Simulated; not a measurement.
# Si2H2O2F: results and run times by method

Si2H2O2F has 7 atoms, and is taken here with a charge of +1 and with spin multiplicity 1. A run at the r²SCAN-D4/def2-SVP level (88 basis functions) took 3.9 s, on 1 thread of an Arm Neoverse N1.

Neighbour distances: Si–F 1.58 Å, Si–O 1.52 Å, Si–H 1.43 Å, O–H 1.06 Å. No bond of normal length joins SiHOF and SiHO, which come within 1.39 Å. Single points, run with an electronic-structure code. Hardware for each run: 1 thread of an Arm Neoverse N1.
- r²SCAN-D4 (def2-SVP, 88 functions; no search from other starts): 3.9 s; energy −829.74300 hartree, HOMO–LUMO gap 4.68 eV
- HF (STO-3G, 35 functions): 0.38 s; energy −817.91400 hartree

No ratio is drawn from the two times, since the runs differ in settings.

The r²SCAN-D4/def2-SVP run was launched with `dft run input.yaml --threads 1 --pin off --max-ram 2610MiB --events-out events.jsonl --progress --plain --runs-dir runs`.

Times are wall-clock times, each measured once on a host shared with other jobs, which makes it rough. The times of the program are those of a development build of December 2026. Unless noted, its times include a search for a lower state from other starts. Results belong to these settings; their convergence is not shown here.
